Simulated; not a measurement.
# What PBEsol and HSE06 cost for K8Li2Nb6O24

The system is a supercell of composition K8Li2Nb6O24. A run at the HSE06 level (40 atoms, 1×1×1 shifted k mesh) finished in 25 s, on one NVIDIA GB200 GPU and 8 threads of an Arm Neoverse V2.

Cell: 40 atoms, edges of 7.973 Å, angles of 90°, 12.67 Å³ per atom. Single point with forces, populations and analysis of states, run with an electronic-structure code. Settings: plane waves to 420 eV with PAW; a 1×1×1 shifted k mesh; spin-polarised; symmetry off; total moment held. HSE06 took 25 s on one NVIDIA GB200 GPU and 8 threads of an Arm Neoverse V2. Result: gap 0.90 eV, largest force 2.455 eV/Å, net moment 2.00 μB.

The forces show that the atoms are well away from equilibrium.

Starting cell: 40 atoms, edges of 7.973 Å, angles of 90°, 12.67 Å³ per atom. Its atoms' positions may differ from those above. Relaxation of the atoms, computed with an electronic-structure code. Further output: populations. Settings: plane waves to 420 eV with PAW; a 1×1×1 shifted k mesh; no spin polarisation; symmetry off. PBEsol took 46 s on 8 threads of an Intel Xeon 6975P-C (Granite Rapids). Result: gap 0.05 eV.

The HSE06 run was launched with `dft run in.yaml --threads 8 --pin off --max-ram 118750MiB --runs-dir r --events-out ev --progress --plain --backend cuda --devices 0, --max-vram 170GiB`.

Each time is the wall time of a single run on a shared host, where other jobs can slow it. Other jobs may have used the GPU too. The program was a development build of December 2026, and later builds may differ in speed. With spin, its times can include a search for a lower state. Gaps lie between the cell's highest filled and lowest empty level on the k mesh. The 1×1×1 mesh is coarse, and a denser one would cost more. Some runs may not have reached the lowest state. Results belong to these settings; their convergence is not shown here.
